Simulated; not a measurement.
# How long does CCSD(T) take for CH2AlKSi?

CH2AlKSi has 6 atoms, and is taken here as neutral and with spin multiplicity 1. A run at the CCSD(T)/def2-TZVP level (150 basis functions) finished in 9.3 s, on 2 threads of an Intel Xeon Platinum 8581C (Emerald Rapids). Every run below took under ten seconds.

Neighbour distances include: K–Al 3.31 Å, Al–Si 2.63 Å, Si–C 1.78 Å, Al–C 1.89 Å. Single points, computed with an electronic-structure code. Each one ran with 2 threads of an Intel Xeon Platinum 8581C (Emerald Rapids).

| Method | Basis | Energy (hartree) | Correlation energy (hartree) | HOMO–LUMO gap (eV) | Dipole (D) | Wall time | Notes |
| --- | --- | --- | --- | --- | --- | --- | --- |
| PBE0 | def2-TZVPD (177 functions) | −1170.68147 | – | 2.85 | 13.63 | 3.6 s | also forces |
| CCSD(T) | def2-TZVP (150 functions) | −1169.57319 | −0.56958 | – | – | 9.3 s | 16 frozen orbitals |

No cost ratio is given, since the runs differ in settings.

The CCSD(T)/def2-TZVP run was launched with `dft run input.yaml --threads 2 --pin off --max-ram 4350MiB --events-out events.jsonl --progress --plain --runs-dir runs`.

Each time is the wall time of a single run on a host shared with other jobs, which makes it rough. The program was a development build of December 2026, and later builds may differ in speed. Unless noted, its times include a search for a lower state from other starts. Results belong to these settings; their convergence is not shown here.
